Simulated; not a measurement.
# How long does r²SCAN take for InSi2H3I?

InSi2H3I (SMILES [SiH2]=[SiH][In][I]) has 7 atoms, and is taken here as neutral and with spin multiplicity 2. A run at the r²SCAN-D4/def2-SVP level (103 basis functions) took 17 s, on 2 threads of an AMD EPYC (Zen 3). Every run below took under a minute.

Neighbour distances: In–I 2.84 Å, In–Si 3.04 Å, Si–Si 2.24 Å, Si–H 1.47 to 1.54 Å. Single points, run with an electronic-structure code. Settings: unrestricted. Each run used 2 threads of an AMD EPYC (Zen 3).
- r²SCAN-D4 (def2-SVP, 103 functions; no search from other starts; core potential): 17 s; energy −1068.55637 hartree
- HF (STO-3G, 75 functions): 28 s; energy −13106.44208 hartree

No cost ratio is given, since the runs differ in settings. ⟨S²⟩ of the unrestricted determinant reaches 1.06, against 0.75 for a pure spin state.

The r²SCAN-D4/def2-SVP run was launched with `dft run input.yaml --threads 2 --pin off --max-ram 4350MiB --events-out events.jsonl --progress --plain --runs-dir runs`.

Each time is the wall time of a single run on a shared host, where other jobs can slow it. The times of the program are those of a development build of December 2026. Unless noted, its times include a search for a lower state from other starts. Results belong to these settings; their convergence is not shown here.
